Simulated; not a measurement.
# Timings for SnGeC2: PBEsol and HSE06

The system is a periodic cell of composition SnGeC2. A run at the HSE06 level (64 atoms, 1×1×1 shifted k mesh) took 30 s, on one NVIDIA GB300 GPU and 8 threads of an Arm Neoverse V2. Every run below took under a minute.

Cell: 64 atoms, space group P1, edges of 9.596 Å, angles of 90°, 13.81 Å³ per atom. Single point with forces, populations and analysis of states, computed with an electronic-structure code. Settings: plane waves to 420 eV with PAW; a 1×1×1 shifted k mesh; no spin polarisation; symmetry off. HSE06 took 30 s on one NVIDIA GB300 GPU and 8 threads of an Arm Neoverse V2. Result: largest force 0.091 eV/Å.

At one k point in this cell, the results of HSE06 may be off.

Starting cell: 64 atoms, space group P1, edges of 9.599 Å, angles of 90°, 13.82 Å³ per atom. Relaxation of the atoms and part of the cell, run with an electronic-structure code. Further output: populations. Settings: plane waves to 420 eV with PAW; a 1×1×1 shifted k mesh; no spin polarisation; symmetry off. PBEsol took 8.2 s on one NVIDIA GB300 GPU and 8 threads of an Arm Neoverse V2. Result: relaxed volume 13.81 Å³/atom, gap 2.18 eV.

The HSE06 run was launched with `dft run in.yaml --threads 8 --pin off --max-ram 118750MiB --runs-dir r --events-out ev --progress --plain --backend cuda --devices 0,`.

Each time is the wall time of a single run on a host shared with other jobs, which makes it rough. Other jobs may have used the GPU too. The program was a development build of December 2026, and later builds may differ in speed. Gaps are read on the k mesh, which can miss the band edges. Results belong to these settings; their convergence is not shown here.
